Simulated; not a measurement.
# What HF and r²SCAN cost for C3H11BSe

C3H11BSe (SMILES [BH3-][SeH+]CCC) has 16 atoms, and is taken here as neutral and with spin multiplicity 1. A run at the r²SCAN-D4/def2-SVP level (143 basis functions) needed 3.3 s, on 2 threads of an Arm Neoverse V2. Every run below took under ten seconds.

Neighbour distances include: C–Se 1.99 Å, B–Se 2.10 Å, C–C 1.52 Å, Se–H 1.46 Å. Single points, run with an electronic-structure code. Each run used 2 threads of an Arm Neoverse V2.
- r²SCAN-D4 (def2-SVP, 143 functions; no search from other starts): 3.3 s; energy −2546.81431 hartree, HOMO–LUMO gap 5.82 eV
- HF (STO-3G, 49 functions): 0.26 s; energy −2516.53552 hartree

No ratio is drawn from the two times, since the runs differ in settings.

The r²SCAN-D4/def2-SVP run was launched with `dft run input.yaml --threads 2 --pin off --max-ram 6090MiB --events-out events.jsonl --progress --plain --runs-dir runs`.

Times are wall-clock times, each measured once on a shared host, where other jobs can slow it. The program was a development build of December 2026, and later builds may differ in speed. Unless noted, its times include a search for a lower state from other starts. Results belong to these settings; their convergence is not shown here.
